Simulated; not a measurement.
How long does CCSD(T) take for SiNF?

SiNF has 3 atoms, and is taken here with a charge of +1 and with spin multiplicity 4, which need not be its ground state. A run at the CCSD(T)/def2-QZVPP level (184 basis functions) took 31 s, on 4 threads of an Arm Neoverse V2. Every run below took under a minute.

Neighbour distances: Si–F 1.59 Å, Si–N 1.67 Å. Single points, computed with an electronic-structure code. Settings: unrestricted.

Method    Basis                       Energy (hartree)  Correlation energy (hartree)  Wall time  Hardware                                            Notes
PBE       cc-pVDZ (46 functions)      −443.31222        –                             1.1 s      1 thread, Arm Neoverse V1
r²SCAN    cc-pVDZ (46 functions)      −443.52178        –                             3.1 s      1 thread, Arm Neoverse V1
HF        cc-pVDZ (46 functions)      −442.43764        –                             0.48 s     1 thread, Arm Neoverse V1
B3LYP     cc-pVDZ (46 functions)      −443.63055        –                             1.4 s      1 thread, Arm Neoverse V1
PBE0      cc-pVDZ (46 functions)      −443.33598        –                             1.4 s      1 thread, Arm Neoverse V1
ωB97M-V   cc-pVDZ (46 functions)      −443.56515        –                             7.5 s      1 thread, Arm Neoverse V1
B2PLYP    cc-pVDZ (46 functions)      −443.37568        –                             1.8 s      1 thread, Arm Neoverse V1                           7 frozen orbitals
MP2       6-31G (31 functions)        −442.52189        −0.21064                      0.27 s     1 thread, Arm Neoverse V1                           7 frozen orbitals
RPA@PBE   cc-pVDZ (46 functions)      −442.96825        −0.57350                      1.5 s      1 thread, Arm Neoverse V1                           7 frozen orbitals
CCSD(T)   cc-pVDZ (46 functions)      −442.80983        −0.37220                      3.1 s      1 thread, Arm Neoverse V1                           7 frozen orbitals
CCSD(T)   def2-TZVPP (104 functions)  −443.00106        −0.47573                      6.0 s      1 × NVIDIA H100 + 2 threads, AMD EPYC 7R13 (Zen 3)  7 frozen orbitals
CCSD(T)   def2-QZVPP (184 functions)  −443.05527        −0.51377                      31 s       4 threads, Arm Neoverse V2                          7 frozen orbitals
BCCD(T)   cc-pVDZ (46 functions)      −442.81001        −0.37238                      3.6 s      1 thread, Arm Neoverse V1                           7 frozen orbitals
CCSDT(Q)  cc-pVDZ (46 functions)      −442.81220        −0.37456                      49 s       1 thread, Arm Neoverse V1                           7 frozen orbitals

No ratio to PBE/cc-pVDZ is drawn for the higher levels, because of different hardware or settings or searches for a lower state. CCSDT(Q)/cc-pVDZ lies 2.37 millihartree below CCSD(T)/cc-pVDZ.

The CCSD(T)/def2-QZVPP run was launched with:
    dft run in.yaml --threads 4 --pin off --events-out ev --progress --plain --max-ram 9574MiB

Times are wall-clock times, each measured once on a shared host, where other jobs can slow it. Other jobs may have used the GPU too. The program was a development build of December 2026, and later builds may differ in speed. Unless noted, its times include a search for a lower state from other starts. Results belong to these settings; their convergence is not shown here.
